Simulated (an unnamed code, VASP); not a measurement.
# How long does HSE06 take for B3Sb2P?

The system is a crystal of composition B3Sb2P. A run at the HSE06 level (6 atoms, 6×6×6 k mesh) needed 11 min in the unnamed code, on 4 threads of an Intel Xeon at 2.5 GHz (Skylake/Cascade Lake).

Cell: 6 atoms, space group Imm2, edges of 6.132 Å, angles of 146.5°, 60.1° and 131.6°, 15.70 Å³ per atom. Single points with forces, stress and bands on a path, run with the unnamed code. Settings: no spin polarisation. Each run used 4 threads of an Intel Xeon at 2.5 GHz (Skylake/Cascade Lake).

| Method | Basis | k mesh | Gap (eV) | Pressure (GPa) | Largest force (eV/Å) | Wall time | Notes |
| --- | --- | --- | --- | --- | --- | --- | --- |
| PBE | PAW, 420 eV | 8×8×8 | 0.49 | 1.3 | 0.091 | 19 s | also fields on a grid |
| r²SCAN | PAW, 500 eV | 8×8×8 | 0.61 | 0.0 | 0.005 | 27 s |  |
| HSE06 | PAW, 420 eV | 6×6×6 | 1.05 | −1.5 | 0.062 | 11 min |  |
| PBE0 | PAW, 420 eV | 6×6×6 | 1.71 | −1.6 | 0.073 | 11 min |  |

No ratio to PBE is drawn for r²SCAN, HSE06 or PBE0, since the runs differ in settings.

Starting cell: 6 atoms, space group Imm2, edges of 6.155 Å, angles of 146.5°, 60.1° and 131.6°, 15.88 Å³ per atom. Relaxation of cell and atoms, run with VASP 6.6.1. Settings: plane waves to 550 eV with PAW (B, P, Sb); an 8×8×8 k mesh; no spin polarisation; r²SCAN. Result: relaxed volume 15.73 Å³/atom, gap 0.61 eV.

The HSE06 run was launched with `dft run input.yaml --threads 4 --pin off --max-ram 6451MiB --backend cpu --events-out ev --progress --plain --runs-dir out`.

Times are wall-clock times, each measured once on a shared host, where other jobs can slow it. The times of the unnamed code are those of a development build of December 2026. Gaps are read on the k mesh, which can miss the band edges. Results belong to these settings; their convergence is not shown here.
